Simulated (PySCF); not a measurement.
# C3H5F3Si2 at 2 levels of theory: results, times and hardware

C3H5F3Si2 (SMILES C#C[SiH2][SiH2]C(F)(F)F) has 13 atoms, and is taken here as neutral and with spin multiplicity 1. An NMR calculation at the WP04/pcSseg-1 level (175 basis functions) needed 17 s in PySCF, on 1 thread of an AMD EPYC 7B13 (Zen 3).

Neighbour distances include: Si–Si 2.32 Å, Si–C 1.85 to 1.95 Å, C–F 1.35 Å, C–C 1.20 Å. NMR calculations, run with PySCF 2.14.0 (with in-house routines). Settings: pcSseg-1 (175 functions); density fitting. Each run used 1 thread of an AMD EPYC 7B13 (Zen 3).
- KT3 (continuum solvent, dimethylsulfoxide): 19 s; mean C shielding 82.8 ppm, mean H shielding 27.74 ppm, HOMO–LUMO gap 5.62 eV
- WP04: 17 s; mean C shielding 67.9 ppm, mean H shielding 28.57 ppm, HOMO–LUMO gap 6.82 eV

No ratio is drawn from the two times, since the runs differ in settings.

Each time is the wall time of a single run on a host shared with other jobs, which makes it rough. Results belong to these settings; their convergence is not shown here.
